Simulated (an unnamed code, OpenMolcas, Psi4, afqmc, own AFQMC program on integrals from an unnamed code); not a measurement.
AlH3: results and run times by method

AlH3 has 4 atoms, and is taken here as neutral and with spin multiplicity 3, which need not be its ground state. A run at the CCSDT(Q)/cc-pVTZ level (76 basis functions) took 55 s in the unnamed code, on 1 thread of an Arm Neoverse V2.

Neighbour distances: Al–H 1.59 to 1.84 Å. The geometry need not be a minimum. Single points, computed with the unnamed code.

Method         Basis                       Energy (hartree)  Correlation energy (hartree)  Wall time  Hardware                                           Notes
PBE            cc-pVTZ (76 functions)      −243.95939        –                             1.1 s      1 thread, Arm Neoverse V2                          unrestricted
r²SCAN         cc-pVTZ (76 functions)      −244.07890        –                             2.4 s      1 thread, Arm Neoverse V2                          unrestricted
HF             cc-pVTZ (76 functions)      −243.55139        –                             0.36 s     1 thread, Arm Neoverse V2                          unrestricted
B3LYP          cc-pVTZ (76 functions)      −244.12877        –                             1.1 s      1 thread, Arm Neoverse V2                          unrestricted
PBE0           cc-pVTZ (76 functions)      −243.98546        –                             1.1 s      1 thread, Arm Neoverse V2                          unrestricted
ωB97M-V        cc-pVTZ (76 functions)      −244.06167        –                             5.5 s      1 thread, Arm Neoverse V2                          unrestricted
B2PLYP         cc-pVTZ (76 functions)      −243.97576        –                             1.4 s      1 thread, Arm Neoverse V2                          5 frozen orbitals; unrestricted
MP2            6-31G (19 functions)        −243.53514        −0.03933                      0.15 s     1 thread, Arm Neoverse V2                          5 frozen orbitals; restricted open-shell
RPA@PBE        cc-pVTZ (76 functions)      −243.74996        −0.21225                      1.4 s      1 thread, Arm Neoverse V2                          5 frozen orbitals; unrestricted
MRCISD+Q(2,4)  cc-pVDZ (33 functions)      −243.63268        –                             0.60 s     1 thread, Arm Neoverse V1                          frozen core; restricted open-shell
CCSD(T)        cc-pVTZ (76 functions)      −243.65871        −0.10731                      1.8 s      1 thread, Arm Neoverse V2                          5 frozen orbitals; unrestricted
CCSD(T)        def2-QZVPP (160 functions)  −243.66716        −0.11141                      6.5 s      1 × NVIDIA H100 + 1 thread, AMD EPYC 7R13 (Zen 3)  5 frozen orbitals; unrestricted
CCSDT          STO-3G (12 functions)       −240.54108        −0.04807                      0.39 s     1 thread, Arm Neoverse V2                          5 frozen orbitals; restricted open-shell; also forces
CCSDT(Q)       cc-pVTZ (76 functions)      −243.65945        −0.10805                      55 s       1 thread, Arm Neoverse V2                          5 frozen orbitals; unrestricted
CCSDTQ         cc-pVDZ (33 functions)      −243.63201        −0.09341                      11 s       1 × NVIDIA H100 + 1 thread, AMD EPYC 7R13 (Zen 3)  5 frozen orbitals; unrestricted
full CI        cc-pVDZ (33 functions)      −243.63200        –                             20 s       1 thread, Arm Neoverse V2                          5 frozen orbitals; restricted open-shell

No ratio to PBE/cc-pVTZ is drawn for the higher levels, because of different hardware or settings or searches for a lower state. Some correlated runs don't start from the lowest Hartree–Fock determinant. CCSDT(Q)/cc-pVTZ lies 0.74 millihartree below CCSD(T)/cc-pVTZ.

The geometry is the same as above. Single point, run with afqmc (an in-house AFQMC program). Settings: cc-pVDZ (33 functions); unrestricted; 6 correlated electrons; integrals made beforehand. AFQMC/HF (phaseless, with the HF trial state; statistical error 0.40 millihartree) result: energy −243.63191 hartree.

Another geometry was used too. Neighbour distances: Al–H 1.59 Å. Single points, computed with Psi4 1.11. Settings: def2-TZVPPD (99 functions); unrestricted. Each run used 1 thread of an Intel Xeon Platinum 8259CL (Cascade Lake).

Method      Energy (hartree)  Correlation energy (hartree)  Dipole (D)  Notes
r²SCAN      −243.99811        –                             1.14        also forces
HF          −243.45700        –                             2.39        also forces
ωB97M-V     −243.97650        –                             1.36
DSD-PBEP86  −243.73023        –                             –           5 frozen orbitals; density fitting for correlation
MP2         −243.53947        −0.08247                      –           5 frozen orbitals
MP3         −243.55643        −0.09943                      –           5 frozen orbitals
CCSD(T)     −243.57051        −0.11351                      –           5 frozen orbitals

MP2 gives 73 % of the correlation energy of CCSD(T). The T1 diagnostic reaches 0.086, so coupled cluster is less dependable here than usual.

The geometry is the same as just above. Single points, computed with OpenMolcas 26.06.

Method   Basis                       Energy (hartree)  Dipole (D)  Notes
PBE      def2-TZVPPD (99 functions)  −243.88435        3.92        unrestricted
r²SCAN   def2-TZVPPD (99 functions)  −243.99814        1.14        unrestricted
HF       def2-TZVPPD (99 functions)  −243.45700        2.39        unrestricted
PBE0     def2-TZVPPD (99 functions)  −243.90188        1.29        unrestricted
CCSD(T)  pcseg-0 (19 functions)      −243.17389        –           5 frozen orbitals; restricted open-shell

The CCSDT(Q)/cc-pVTZ run was launched with:
    dft run in.yaml --threads 1 --pin off --events-out ev --progress --plain --max-ram 2393MiB

Each time is the wall time of a single run on a host shared with other jobs, which makes it rough. Other jobs may have used the GPU too. The unnamed code was a development build of December 2026, and later builds may differ in speed. Unless noted, its times include a search for a lower state from other starts. Results belong to these settings; their convergence is not shown here.
